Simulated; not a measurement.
# ZnNH3Cl5 at 4 levels of theory: results, times and hardware

ZnNH3Cl5 has 10 atoms, and is taken here with a charge of −2 and with spin multiplicity 2. A run at the PBE0-D4/def2-SVP level (150 basis functions) finished in 24 s, on 4 threads of an Intel Xeon at 2.7 GHz.

Neighbour distances: Zn–Cl 2.28 Å, Zn–N 2.13 Å, N–H 1.02 Å. No bond of normal length joins ZnNH3Cl3, Cl and Cl, which come within 19.50 Å. Single points, computed with an electronic-structure code. Settings: def2-SVP (150 functions); unrestricted; no search from other starts. Hardware for each run: 4 threads of an Intel Xeon at 2.7 GHz.

| Method | Energy (hartree) | Wall time | Notes |
| --- | --- | --- | --- |
| PBE-D4 | −4134.91485 | 18 s | started from an earlier run |
| BHLYP-D4 | −4136.12607 | 15 s | started from an earlier run |
| PBE0-D4 | −4135.13609 | 24 s |  |

No ratio to PBE-D4 is drawn for BHLYP-D4 or PBE0-D4, because of different settings or a start from an earlier run.

The starting geometry is the same as above. Geometry optimisation, run with an electronic-structure code. Settings: def2-SVPD (213 functions); unrestricted; no search from other starts. r²SCAN-D4 took 4.0 min on 4 threads of an Intel Xeon at 2.7 GHz. Result: energy −4136.15143 hartree.

The PBE0-D4/def2-SVP run was launched with `dft run in.yaml --threads 4 --pin off --events-out ev --progress --plain --max-ram 4787MiB`.

Times are wall-clock times, each measured once on a shared host, where other jobs can slow it. The program was a development build of December 2026, and later builds may differ in speed. Results belong to these settings; their convergence is not shown here.
